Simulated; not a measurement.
# Timings for SnSi63C63: r²SCAN and HSE06

The system is a supercell of composition SnSi63C63 with a charge of +2 per cell. A run at the HSE06 level (127 atoms, 1×1×1 shifted k mesh) finished in 28 s, on one NVIDIA H100 GPU and 4 threads of an AMD EPYC 7R13 (Zen 3).

Cell: 127 atoms, edges of 12.388 Å, angles of 60°, 10.58 Å³ per atom. Single points with forces, computed with an electronic-structure code. Settings: a 1×1×1 shifted k mesh; no spin polarisation. Each run used one NVIDIA H100 GPU and 4 threads of an AMD EPYC 7R13 (Zen 3).
- r²SCAN (plane waves to 500 eV with PAW (an earlier set)): 12 s; gap 1.95 eV, largest force 0.181 eV/Å
- HSE06 (plane waves to 420 eV with PAW (an earlier set)): 28 s; gap 2.53 eV, largest force 0.442 eV/Å

No cost ratio is given, since the runs differ in settings.

Times are wall-clock times, each measured once on a host shared with other jobs, which makes it rough. Other jobs may have used the GPU too. The times of the program are those of a development build of December 2026. Gaps lie between the cell's highest filled and lowest empty level on the k mesh. Results belong to these settings; their convergence is not shown here.
